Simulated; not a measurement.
# C2HCl2Ga at 3 levels of theory: results, times and hardware

C2HCl2Ga has 6 atoms, and is taken here as neutral and with spin multiplicity 3, which need not be its ground state. A run at the PBE0-D4/def2-TZVP level (190 basis functions) finished in 9.0 s, on 4 threads of an Arm Neoverse V2. Every run below took under a minute.

Neighbour distances: Ga–Cl 2.13 Å, Ga–C 1.88 Å, C–C 1.22 Å, C–H 1.08 Å. Single points, run with an electronic-structure code. Settings: def2-TZVP (190 functions); unrestricted; no search from other starts. Hardware for each run: 4 threads of an Arm Neoverse V2.

| Method | Energy (hartree) | Wall time | Notes |
| --- | --- | --- | --- |
| PBE-D4 | −2921.24447 | 14 s | started from an earlier run |
| r²SCAN-D4 | −2921.89912 | 14 s | started from an earlier run |
| PBE0-D4 | −2921.36210 | 9.0 s |  |

No ratio to PBE-D4 is drawn for r²SCAN-D4 or PBE0-D4, because of different settings or a start from an earlier run.

The PBE0-D4 run was launched with `dft run in.yaml --threads 4 --pin off --events-out ev --progress --plain --max-ram 3916MiB`.

Each time is the wall time of a single run on a host shared with other jobs, which makes it rough. The program was a development build of December 2026, and later builds may differ in speed. The results hold for the settings shown, and need not be converged.
